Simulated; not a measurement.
# How long does r²SCAN take for C2H3B2F?

C2H3B2F (SMILES C=C1BB1F) has 8 atoms, and is taken here as neutral and with spin multiplicity 1. A run at the r²SCAN-D4/def2-SVP level (85 basis functions) finished in 2.8 s, on 1 thread of an AMD EPYC 7R43 (Zen 3).

Neighbour distances include: B–F 1.31 Å, C–C 1.32 Å, B–C 1.46 to 1.63 Å, B–B 1.52 Å. Single points, computed with an electronic-structure code. Each one ran with 1 thread of an AMD EPYC 7R43 (Zen 3).
- r²SCAN-D4 (def2-SVP, 85 functions; no search from other starts): 2.8 s; energy −227.21711 hartree, HOMO–LUMO gap 3.94 eV
- HF (STO-3G, 28 functions): 0.28 s; energy −223.23301 hartree

No cost ratio is given, since the runs differ in settings.

The r²SCAN-D4/def2-SVP run was launched with `dft run input.yaml --threads 1 --pin off --max-ram 2610MiB --events-out events.jsonl --progress --plain --runs-dir runs`.

Each time is the wall time of a single run on a shared host, where other jobs can slow it. The times of the program are those of a development build of December 2026. Unless noted, its times include a search for a lower state from other starts. Results belong to these settings; their convergence is not shown here.
